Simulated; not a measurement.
# The cost of calculations on B2NH4F

B2NH4F has 8 atoms, and is taken here with a charge of +1 and with spin multiplicity 2. A run at the CCSD(T)/def2-TZVPP level (180 basis functions) took 8.1 min, on 2 threads of an Intel Xeon Platinum 8488C (Sapphire Rapids). Every run below took under ten minutes.

Neighbour distances include: B–F 1.33 Å, B–N 1.39 Å, B–B 1.71 Å, N–H 1.01 Å. Single points, run with an electronic-structure code. Settings: unrestricted. Each one ran with 2 threads of an Intel Xeon Platinum 8488C (Sapphire Rapids).

| Method | Basis | Energy (hartree) | Correlation energy (hartree) | Wall time | Notes |
| --- | --- | --- | --- | --- | --- |
| PBE-D4 | def2-TZVPP (180 functions) | −206.24490 | – | 4.6 s |  |
| r²SCAN-D4 | def2-TZVPP (180 functions) | −206.38013 | – | 8.0 s |  |
| B3LYP-D4 | def2-TZVPP (180 functions) | −206.50178 | – | 7.0 s |  |
| PBE0-D4 | def2-TZVPP (180 functions) | −206.24937 | – | 5.5 s |  |
| ωB97M-V | def2-TZVPP (180 functions) | −206.39964 | – | 14 s |  |
| B2PLYP | def2-TZVPP (180 functions) | −206.33087 | – | 12 s | 4 frozen orbitals |
| MP2 | def2-QZVPP (348 functions) | −206.04020 | −0.64351 | 54 s | 4 frozen orbitals |
| CCSD(T) | def2-TZVPP (180 functions) | −206.03894 | −0.65178 | 8.1 min | 4 frozen orbitals |

No ratio to PBE-D4/def2-TZVPP is drawn for the higher levels, because of different settings or searches for a lower state.

The CCSD(T)/def2-TZVPP run was launched with `dft run in.yaml --threads 2 --pin off --events-out ev --progress --plain --max-ram 4352MiB`.

Times are wall-clock times, each measured once on a host shared with other jobs, which makes it rough. The times of the program are those of a development build of December 2026. Unless noted, its times include a search for a lower state from other starts. Results belong to these settings; their convergence is not shown here.
